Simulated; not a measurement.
# The cost of calculations on MgBH

MgBH has 3 atoms, and is taken here with a charge of +1 and with spin multiplicity 4, which need not be its ground state. A run at the CCSD(T)/def2-QZVPP level (150 basis functions) needed 36 s, on 4 threads of an Intel Xeon Platinum 8259CL (Cascade Lake).

Neighbour distances: Mg–B 2.23 Å, B–H 1.20 Å. Single points, computed with an electronic-structure code. Settings: def2-QZVPP (150 functions); unrestricted.

| Method | Energy (hartree) | Correlation energy (hartree) | Wall time | Hardware | Notes |
| --- | --- | --- | --- | --- | --- |
| BLYP | −225.03057 | – | 17 s | 1 thread, Intel Xeon Platinum 8259CL (Cascade Lake) |  |
| PBE | −224.86753 | – | 16 s | 1 thread, Intel Xeon Platinum 8259CL (Cascade Lake) |  |
| B97M-V | −225.00000 | – | 41 s | 1 thread, Intel Xeon Platinum 8259CL (Cascade Lake) |  |
| r²SCAN | −224.99978 | – | 25 s | 1 thread, Intel Xeon Platinum 8259CL (Cascade Lake) |  |
| HF | −224.46518 | – | 8.5 s | 1 thread, Intel Xeon Platinum 8259CL (Cascade Lake) |  |
| B3LYP | −225.05670 | – | 21 s | 1 thread, Intel Xeon Platinum 8259CL (Cascade Lake) |  |
| PBE0 | −224.89151 | – | 18 s | 1 thread, Intel Xeon Platinum 8259CL (Cascade Lake) |  |
| ωB97M-V | −224.99435 | – | 53 s | 1 thread, Intel Xeon Platinum 8259CL (Cascade Lake) |  |
| B2PLYP | −224.89154 | – | 26 s | 1 thread, Intel Xeon Platinum 8259CL (Cascade Lake) | 6 frozen orbitals |
| CCSD(T) | −224.53869 | −0.07350 | 36 s | 4 threads, Intel Xeon Platinum 8259CL (Cascade Lake) | 6 frozen orbitals |

No ratio to PBE is drawn for the higher levels, because of different hardware or searches for a lower state.

The CCSD(T) run was launched with `dft run in.yaml --threads 4 --pin off --events-out ev --progress --plain --max-ram 9574MiB`.

Each time is the wall time of a single run on a shared host, where other jobs can slow it. The program was a development build of December 2026, and later builds may differ in speed. Unless noted, its times include a search for a lower state from other starts. Results belong to these settings; their convergence is not shown here.
